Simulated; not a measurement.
# How long does PBE0 take for Cu4Br4?

Cu4Br4 has 8 atoms, and is taken here with a charge of +1 and with spin multiplicity 4, which need not be its ground state. A run at the PBE0-D4/def2-SVP level (252 basis functions) finished in 61 s, on 4 threads of an Arm Neoverse V1, building on an earlier run. Every run below took under five minutes.

Neighbour distances: Cu–Br 2.35 to 2.42 Å, Cu–Cu 2.46 to 2.74 Å. Single points, run with an electronic-structure code. Settings: unrestricted; no search from other starts. Each one ran with 4 threads of an Arm Neoverse V1.

| Method | Basis | Energy (hartree) | Wall time | Notes |
| --- | --- | --- | --- | --- |
| LDA | def2-SVP (252 functions) | −16831.26502 | 14 s | started from an earlier run |
| PBE-D4 | def2-SVP (252 functions) | −16854.02759 | 43 s | started from an earlier run |
| r²SCAN-D4 | def2-SVP (252 functions) | −16856.48161 | 77 s | started from an earlier run |
| HF | STO-3G (144 functions) | −16660.80055 | 2.7 min |  |
| PBE0-D4 | def2-SVP (252 functions) | −16854.35394 | 61 s | started from an earlier run |

No ratio to PBE-D4/def2-SVP is drawn for r²SCAN-D4/def2-SVP or PBE0-D4/def2-SVP, because of a start from an earlier run. ⟨S²⟩ of the unrestricted determinant reaches 7.74, against 3.75 for a pure spin state.

The PBE0-D4/def2-SVP run was launched with `dft run in.yaml --threads 4 --pin off --events-out ev --progress --plain --max-ram 6963MiB`.

Each time is the wall time of a single run on a host shared with other jobs, which makes it rough. The times of the program are those of a development build of December 2026. Results belong to these settings; their convergence is not shown here.
